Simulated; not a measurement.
# How long does PBE0 take for Hf3H10O11?

Hf3H10O11 has 24 atoms, and is taken here with a charge of +1 and with spin multiplicity 2. A run at the PBE0-D4/def2-TZVP level (521 basis functions) finished in 8.6 s, on one NVIDIA H100 GPU and 2 threads of an AMD EPYC 7R13 (Zen 3). Every run below took under a minute.

Neighbour distances: Hf–Hf 3.22 Å, Hf–O 1.94 to 2.35 Å, O–H 0.96 to 0.97 Å. Single points, computed with an electronic-structure code. Settings: def2-TZVP (521 functions); unrestricted; no search from other starts; density fitting; core potential. Each run used one NVIDIA H100 GPU and 2 threads of an AMD EPYC 7R13 (Zen 3).

| Method | Energy (hartree) | Wall time | Notes |
| --- | --- | --- | --- |
| PBE-D4 | −977.73719 | 8.5 s | started from an earlier run |
| PBE0-D4 | −977.58679 | 8.6 s |  |
| ωB97X-V | −978.14094 | 21 s | started from an earlier run |

No ratio to PBE-D4 is drawn for PBE0-D4 or ωB97X-V, because of different settings or a start from an earlier run.

The PBE0-D4 run was launched with `dft run in.yaml --threads 2 --pin off --events-out ev --progress --plain --max-ram 22528MiB --backend cuda --devices 0, --max-vram 18GiB`.

Each time is the wall time of a single run on a host shared with other jobs, which makes it rough. Other jobs may have used the GPU too. The program was a development build of December 2026, and later builds may differ in speed. The results hold for the settings shown, and need not be converged.
